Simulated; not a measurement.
# Timings for NbSeBr3: PBE, PBE0 and more

NbSeBr3 has 5 atoms, and is taken here as neutral and with spin multiplicity 3, which need not be its ground state. A run at the PBE0-D4/def2-TZVP level (232 basis functions) needed 1.7 min, on 2 threads of an AMD EPYC 7R13 (Zen 3).

Neighbour distances: Nb–Br 2.41 Å, Nb–Se 2.25 Å. Single points, computed with an electronic-structure code. Settings: def2-TZVP (232 functions); unrestricted; no search from other starts; core potential. Each run used 2 threads of an AMD EPYC 7R13 (Zen 3).

| Method | Energy (hartree) | Wall time | Notes |
| --- | --- | --- | --- |
| PBE-D4 | −10179.69815 | 51 s | started from an earlier run |
| r²SCAN-D4 | −10181.16484 | 74 s | started from an earlier run |
| PBE0-D4 | −10179.99899 | 1.7 min |  |

No ratio to PBE-D4 is drawn for r²SCAN-D4 or PBE0-D4, because of different settings or a start from an earlier run.

The PBE0-D4 run was launched with `dft run in.yaml --threads 2 --pin off --events-out ev --progress --plain --max-ram 32768MiB --backend cpu`.

Each time is the wall time of a single run on a host shared with other jobs, which makes it rough. The program was a development build of December 2026, and later builds may differ in speed. Results belong to these settings; their convergence is not shown here.
